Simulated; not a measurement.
# What BLYP and PBE0-DH cost for CH4AlNS

CH4AlNS has 8 atoms, and is taken here with a charge of +1 and with spin multiplicity 2. A run at the PBE0-DH/6-31++G** level (104 basis functions) took 22 s, on 2 threads of an Arm Neoverse V1. Every run below took under five minutes.

Neighbour distances include: C–S 1.77 Å, Al–N 1.75 Å, C–N 1.24 Å, S–H 1.34 Å. Single points, run with an electronic-structure code. Settings: unrestricted. Each one ran with 2 threads of an Arm Neoverse V1.
- BLYP (6-31G*, 72 functions; also forces): 6.0 s; energy −735.48841 hartree
- PBE0-DH (6-31++G**, 104 functions; 12 frozen orbitals): 22 s; energy −735.09372 hartree

No cost ratio is given, since the runs differ in settings.

Another geometry was used too. Neighbour distances include: C–S 1.75 Å, Al–N 1.84 Å, C–N 1.13 Å, S–H 1.24 Å. The geometry need not be a minimum. Single point, run with an electronic-structure code. Settings: ANO-RCC-VTZP (184 functions); restricted open-shell. HSE06-D3(BJ) took 1.9 min on 2 threads of an Arm Neoverse V1. Result: energy −736.76946 hartree.

The PBE0-DH/6-31++G** run was launched with `dft run in.yaml --threads 2 --pin off --events-out ev --progress --plain --max-ram 4352MiB`.

Times are wall-clock times, each measured once on a host shared with other jobs, which makes it rough. The program was a development build of December 2026, and later builds may differ in speed. Unless noted, its times include a search for a lower state from other starts. The results hold for the settings shown, and need not be converged.
